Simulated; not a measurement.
# What HF and r²SCAN cost for C7H8

C7H8 (SMILES C#CC(C=C)=CC) has 15 atoms, and is taken here as neutral and with spin multiplicity 1. A run at the r²SCAN-D4/def2-SVP level (138 basis functions) finished in 3.6 s, on 2 threads of an Arm Neoverse V1.

Neighbour distances: C–C 1.20 to 1.49 Å, C–H 1.05 to 1.09 Å. Single points, run with an electronic-structure code. Hardware for each run: 2 threads of an Arm Neoverse V1.
- r²SCAN-D4 (def2-SVP, 138 functions; no search from other starts): 3.6 s; energy −271.08237 hartree, HOMO–LUMO gap 3.94 eV
- HF (STO-3G, 43 functions): 0.26 s; energy −266.32999 hartree

No cost ratio is given, since the runs differ in settings.

The r²SCAN-D4/def2-SVP run was launched with `dft run input.yaml --threads 2 --pin off --max-ram 5220MiB --events-out events.jsonl --progress --plain --runs-dir runs`.

Times are wall-clock times, each measured once on a shared host, where other jobs can slow it. The times of the program are those of a development build of December 2026. Unless noted, its times include a search for a lower state from other starts. Results belong to these settings; their convergence is not shown here.
